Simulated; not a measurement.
# C10H16MnO6: results and run times by method

C10H16MnO6 has 33 atoms, and is taken here with a charge of −1 and with spin multiplicity 5, which need not be its ground state. A run at the PBE0-D4/def2-TZVP level (637 basis functions) needed 38 s, on 8 threads of an Intel Xeon 6975P-C (Granite Rapids). Every run below took under a minute.

Neighbour distances include: Mn–O 1.83 to 1.95 Å, C–O 1.28 Å, C–C 1.41 to 1.51 Å, O–H 0.98 Å. Single points, run with an electronic-structure code. Settings: def2-TZVP (637 functions); unrestricted; no search from other starts; density fitting. Each run used 8 threads of an Intel Xeon 6975P-C (Granite Rapids).
- PBE-D4 (started from an earlier run): 13 s; energy −1992.40667 hartree
- r²SCAN-D4 (started from an earlier run): 19 s; energy −1993.14215 hartree
- PBE0-D4: 38 s; energy −1992.42383 hartree

No ratio to PBE-D4 is drawn for r²SCAN-D4 or PBE0-D4, because of different settings or a start from an earlier run. The highest filled level lies above zero in at least one run, where the extra charge is then held only by the finite basis.

The PBE0-D4 run was launched with `dft run in.yaml --threads 8 --pin off --events-out ev --progress --plain --max-ram 19148MiB`.

Each time is the wall time of a single run on a shared host, where other jobs can slow it. The program was a development build of December 2026, and later builds may differ in speed. Results belong to these settings; their convergence is not shown here.
